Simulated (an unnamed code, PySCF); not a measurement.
# The cost of calculations on Si2P2H8S

Si2P2H8S (SMILES [SiH3]S[SiH](P)P) has 13 atoms, and is taken here as neutral and with spin multiplicity 1.

Neighbour distances: Si–S 2.15 to 2.16 Å, Si–P 2.26 to 2.27 Å, P–H 1.43 Å, Si–H 1.49 Å. NMR calculations, run with PySCF 2.14.0 (with in-house routines). Settings: pcSseg-1 (160 functions); density fitting. Each run used 1 thread of an Arm Neoverse V1.
- LDA: 18 s; mean H shielding 27.05 ppm, HOMO–LUMO gap 4.75 eV
- PBE: 23 s; mean H shielding 27.61 ppm, HOMO–LUMO gap 4.88 eV
- B3LYP: 17 s; mean H shielding 27.99 ppm, HOMO–LUMO gap 6.43 eV
- LC-ωPBE: 31 s; mean H shielding 27.99 ppm, HOMO–LUMO gap 11.48 eV
- PBE0: 17 s; mean H shielding 27.78 ppm, HOMO–LUMO gap 6.81 eV

On like hardware and at like settings, PBE0 took about 0.75 times as long as PBE. A ratio under one can come from fewer iterations or a quieter host.

Another geometry was used too. Neighbour distances: Si–S 2.15 to 2.16 Å, Si–P 2.25 to 2.26 Å, P–H 1.38 to 1.39 Å, Si–H 1.45 to 1.47 Å. Single point, run with the unnamed code. Settings: aug-cc-pVTZ (434 functions), RPA@PBE (25 frozen orbitals), on 4 threads of an Arm Neoverse V2. Result: energy −1662.99194 hartree, correlation energy −1.39523 hartree.

The RPA@PBE/aug-cc-pVTZ run was launched with `dft run input.yaml --threads 4 --pin off --max-ram 10800MiB --backend cpu --events-out ev --progress --plain --runs-dir out`.

Times are wall-clock times, each measured once on a host shared with other jobs, which makes it rough. The results hold for the settings shown, and need not be converged.
